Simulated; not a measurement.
# How long does B3LYP take for CH7BFN?

CH7BFN has 11 atoms, and is taken here as neutral and with spin multiplicity 1. A geometry optimisation at the B3LYP-D4/6-31G* level (74 basis functions) took 63 s, on 1 thread of an Arm Neoverse V2. Every run below took under five minutes.

Neighbour distances at the start include: B–F 1.34 Å, B–N 1.40 Å, B–C 1.58 Å, N–H 1.01 Å. No bond of normal length joins CH5BFN and H2, which come within 2.13 Å. Geometry optimisation, computed with an electronic-structure code. Settings: 6-31G* (74 functions). B3LYP-D4 took 63 s on 1 thread of an Arm Neoverse V2. Result: energy −221.86197 hartree, dipole 2.32 D.

Neighbour distances at the start include: B–F 1.34 Å, B–N 1.41 Å, B–C 1.58 Å, N–H 1.02 Å. No bond of normal length joins CH5BFN and H2, which come within 2.13 Å. Geometry optimisation, computed with an electronic-structure code. Settings: 6-31G* (74 functions). PBE took 49 s on 1 thread of an Arm Neoverse V2. Result: energy −221.56666 hartree, dipole 2.32 D.

The B3LYP-D4 run was launched with `dft run input.yaml --threads 1 --pin off --max-ram 2048MiB --backend cpu --events-out ev --progress --plain --runs-dir out`.

Times are wall-clock times, each measured once on a shared host, where other jobs can slow it. The times of the program are those of a development build of December 2026. Unless noted, its times include a search for a lower state from other starts. Results belong to these settings; their convergence is not shown here.
